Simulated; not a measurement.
Ge2NH4Cl: results and run times by method

Ge2NH4Cl (SMILES [Cl][GeH]1[NH2+][GeH-]1) has 8 atoms, and is taken here as neutral and with spin multiplicity 1. A run at the r²SCAN-D4/def2-SVP level (116 basis functions) took 2.8 s, on 2 threads of an Arm Neoverse V2.

Neighbour distances include: Ge–Ge 2.67 Å, Ge–Cl 2.16 Å, Ge–N 1.89 to 2.35 Å, Ge–H 1.62 to 1.63 Å. Single points, run with an electronic-structure code. Each run used 2 threads of an Arm Neoverse V2.

Method     Basis                     Energy (hartree)  HOMO–LUMO gap (eV)  Wall time  Notes
r²SCAN-D4  def2-SVP (116 functions)  −4670.61843       3.10                2.8 s      no search from other starts
HF         STO-3G (54 functions)     −4614.16161       –                   0.36 s

No cost ratio is given, since the runs differ in settings.

The r²SCAN-D4/def2-SVP run was launched with:
    dft run input.yaml --threads 2 --pin off --max-ram 4350MiB --events-out events.jsonl --progress --plain --runs-dir runs

Each time is the wall time of a single run on a host shared with other jobs, which makes it rough. The program was a development build of December 2026, and later builds may differ in speed. Unless noted, its times include a search for a lower state from other starts. Results belong to these settings; their convergence is not shown here.
